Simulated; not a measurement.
What PBE and CCSDT(Q) cost for GePHF

GePHF has 4 atoms, and is taken here with a charge of +1 and with spin multiplicity 3, which need not be its ground state. A run at the CCSDT(Q)/cc-pVDZ level (64 basis functions) took 14 s, on one NVIDIA H100 GPU and 2 threads of an AMD EPYC 7R13 (Zen 3). Every run below took under a minute.

Neighbour distances: Ge–P 2.39 Å, P–F 1.60 Å, P–H 1.43 Å. Single points, run with an electronic-structure code. Settings: cc-pVDZ (64 functions); unrestricted.

Method    Energy (hartree)  Correlation energy (hartree)  Wall time  Hardware                                            Notes
PBE       −2517.85917       –                             2.4 s      1 thread, AMD EPYC 7R13 (Zen 3)
r²SCAN    −2518.33782       –                             7.0 s      1 thread, AMD EPYC 7R13 (Zen 3)                     also forces
HF        −2515.78821       –                             3.5 s      1 thread, AMD EPYC 7R13 (Zen 3)
B3LYP     −2518.48375       –                             3.7 s      1 thread, AMD EPYC 7R13 (Zen 3)
r²SCAN0   −2518.29900       –                             8.0 s      1 thread, AMD EPYC 7R13 (Zen 3)
ωB97M-V   −2518.26064       –                             16 s       1 thread, AMD EPYC 7R13 (Zen 3)                     also forces
B2PLYP    −2517.80046       –                             4.8 s      1 thread, AMD EPYC 7R13 (Zen 3)                     20 frozen orbitals
RPA@PBE   −2516.31535       −0.57708                      3.0 s      1 thread, AMD EPYC 7R13 (Zen 3)                     20 frozen orbitals
CCSD(T)   −2516.16539       −0.37718                      25 s       1 thread, AMD EPYC 7R13 (Zen 3)                     20 frozen orbitals; also forces
CCSDT(Q)  −2516.16794       −0.37972                      14 s       1 × NVIDIA H100 + 2 threads, AMD EPYC 7R13 (Zen 3)  20 frozen orbitals

No ratio to PBE is drawn for the higher levels, because of different hardware or settings or searches for a lower state. CCSDT(Q) lies 2.55 millihartree below CCSD(T).

The CCSDT(Q) run was launched with:
    dft run in.yaml --threads 2 --pin off --events-out ev --progress --plain --max-ram 24576MiB --backend cuda --devices 0, --max-vram 18GiB

Times are wall-clock times, each measured once on a shared host, where other jobs can slow it. Other jobs may have used the GPU too. The times of the program are those of a development build of December 2026. Unless noted, its times include a search for a lower state from other starts. Results belong to these settings; their convergence is not shown here.
